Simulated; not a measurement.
# What PBE and CCSD(T) cost for Si2H8O2

Si2H8O2 has 12 atoms, and is taken here as neutral and with spin multiplicity 1. A run at the CCSD(T)/def2-TZVPP level (258 basis functions) finished in 2.4 min, on 4 threads of an Arm Neoverse V1. Every run below took under five minutes.

Neighbour distances: Si–O 1.63 to 1.64 Å, Si–H 1.48 to 1.49 Å, O–H 0.96 Å, H–H 0.75 Å. No bond of normal length joins Si2H6O2 and H2, which come within 2.71 Å. The geometry need not be a minimum. Single points, computed with an electronic-structure code. Each one ran with 4 threads of an Arm Neoverse V1.

| Method | Basis | Energy (hartree) | Correlation energy (hartree) | HOMO–LUMO gap (eV) | Wall time | Notes |
| --- | --- | --- | --- | --- | --- | --- |
| BLYP-D4 | def2-TZVPP (258 functions) | −734.40872 | – | – | 2.1 s |  |
| PBE-D4 | def2-TZVPP (258 functions) | −733.95799 | – | – | 2.1 s |  |
| B97M-V | def2-TZVPP (258 functions) | −734.24066 | – | – | 9.5 s |  |
| r²SCAN-D4 | def2-TZVPP (258 functions) | −734.30754 | – | – | 4.3 s |  |
| HF | STO-3G (36 functions) | −723.54552 | – | – | 0.10 s |  |
| B3LYP-D4 | def2-TZVPP (258 functions) | −734.50538 | – | – | 2.8 s |  |
| PBE0-D4 | def2-TZVPP (258 functions) | −734.02421 | – | 8.84 | 3.0 s |  |
| ωB97M-V | def2-TZVPP (258 functions) | −734.32856 | – | – | 9.0 s |  |
| PBE-QIDH | def2-TZVPP (258 functions) | −733.83856 | – | – | 5.5 s | 12 frozen orbitals |
| MP2 | def2-QZVPP (494 functions) | −733.30595 | −0.81707 | – | 21 s | 12 frozen orbitals |
| RPA@PBE | def2-TZVPP (258 functions) | −733.69104 | −1.28986 | – | 5.5 s | 12 frozen orbitals |
| CCSD(T) | def2-TZVPP (258 functions) | −733.28987 | −0.82850 | – | 2.4 min | 12 frozen orbitals |

With matching settings and hardware, PBE-QIDH/def2-TZVPP took about 2.7 times as long as PBE-D4/def2-TZVPP, RPA@PBE/def2-TZVPP about 2.7 times and CCSD(T)/def2-TZVPP about 70 times. No ratio to PBE-D4/def2-TZVPP is drawn for MP2/def2-QZVPP, since the runs differ in settings.

The CCSD(T)/def2-TZVPP run was launched with `dft run in.yaml --threads 4 --pin off --events-out ev --progress --plain --max-ram 9574MiB`.

Each time is the wall time of a single run on a host shared with other jobs, which makes it rough. The program was a development build of December 2026, and later builds may differ in speed. Unless noted, its times include a search for a lower state from other starts. The results hold for the settings shown, and need not be converged.
